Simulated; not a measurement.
How long does CCSD(T) take for CH6NOSbSi?

CH6NOSbSi (SMILES [SiH3]OC=[N][SbH2]) has 11 atoms, and is taken here as neutral and with spin multiplicity 1. A run at the CCSD(T)/def2-TZVPP level (269 basis functions) finished in 6.4 min, on 4 threads of an Arm Neoverse V1.

Neighbour distances include: Sb–N 2.06 Å, Si–O 1.67 Å, C–O 1.35 Å, C–N 1.25 Å. Single points, run with an electronic-structure code. Settings: core potential. Each run used 4 threads of an Arm Neoverse V1.

Method     Basis                       Energy (hartree)  Correlation energy (hartree)  HOMO–LUMO gap (eV)  Dipole (D)  Wall time  Notes
PBE-D4     def2-TZVPP (269 functions)  −701.16878        –                             4.60                1.96        3.2 s      also forces
r²SCAN-D4  def2-TZVPP (269 functions)  −701.49332        –                             5.08                2.07        6.5 s      also forces
PBE0-D4    def2-TZVPP (269 functions)  −701.20947        –                             6.72                –           4.0 s
ωB97M-V    def2-TZVPP (269 functions)  −701.38843        –                             10.63               2.03        16 s       also forces
ωB97X-V    def2-TZVPP (269 functions)  −701.39456        –                             10.98               –           11 s
B2PLYP     def2-TZVPP (269 functions)  −701.05883        –                             –                   –           8.0 s      12 frozen orbitals
MP2        def2-QZVPP (503 functions)  −700.33193        −1.36211                      –                   –           29 s       12 frozen orbitals
CCSD(T)    def2-TZVPP (269 functions)  −700.09126        −1.14083                      –                   –           6.4 min    12 frozen orbitals

With matching settings and hardware, r²SCAN-D4/def2-TZVPP took about 2.1 times as long as PBE-D4/def2-TZVPP, and ωB97M-V/def2-TZVPP about 5.1 times. No ratio to PBE-D4/def2-TZVPP is drawn for the other higher levels, since the runs differ in settings.

The CCSD(T)/def2-TZVPP run was launched with:
    dft run in.yaml --threads 4 --pin off --events-out ev --progress --plain --max-ram 10444MiB

Each time is the wall time of a single run on a shared host, where other jobs can slow it. The times of the program are those of a development build of December 2026. Unless noted, its times include a search for a lower state from other starts. Results belong to these settings; their convergence is not shown here.
